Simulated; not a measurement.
# BeZnTe2: results and run times by method

The system is a crystal of composition BeZnTe2. A run at the G₀W₀@PBE level (4 atoms, 6×6×2 k mesh) took 10 min, on 2 threads of an Arm Neoverse V2.

Cell: 4 atoms, space group P3m1, edges of 4.151, 4.151 and 6.864 Å, angles of 90°, 90° and 120°, 25.60 Å³ per atom. Single points, computed with an electronic-structure code. Settings: no spin polarisation.
- PBE (plane waves to 420 eV with PAW; 12×12×4 mesh; also forces, stress and bands on a path): 9.8 s on 2 threads of an Arm Neoverse V2; gap 1.81 eV, pressure 0.9 GPa, largest force 0.141 eV/Å
- r²SCAN (plane waves to 500 eV with PAW; 6×6×4 mesh; also forces and stress): 7.6 s on 2 threads of an Arm Neoverse V2; gap 2.19 eV, pressure 0.0 GPa, largest force 0.000 eV/Å
- HSE06 (plane waves to 420 eV with PAW; 6×6×2 mesh; also forces, stress and bands on a path): 68 s on 4 threads of an Arm Neoverse V1; gap 2.61 eV, pressure 0.0 GPa, largest force 0.130 eV/Å
- G₀W₀@HSE06 (plane waves to 420 eV with PAW; 6×6×2 mesh; 385 empty bands; screening to 140 eV; contour deformation): 14 min on 2 threads of an Arm Neoverse V2; gap 3.03 eV
- G₀W₀@PBE (plane waves to 420 eV with PAW; 6×6×2 mesh; 385 empty bands; screening to 140 eV; contour deformation): 10 min on 2 threads of an Arm Neoverse V2; gap 2.67 eV

No ratio to PBE is drawn for the higher levels, since the runs differ in hardware or settings. The 3.03 eV of G₀W₀@HSE06 is a quasiparticle gap; its starting point has 2.61 eV.

The G₀W₀@PBE run was launched with `dft run input.yaml --threads 2 --pin off --max-ram 3686MiB --backend cpu --events-out ev --progress --plain --runs-dir out`.

Times are wall-clock times, each measured once on a shared host, where other jobs can slow it. The program was a development build of December 2026, and later builds may differ in speed. Gaps are read on the k mesh, which can miss the band edges. Results belong to these settings; their convergence is not shown here.
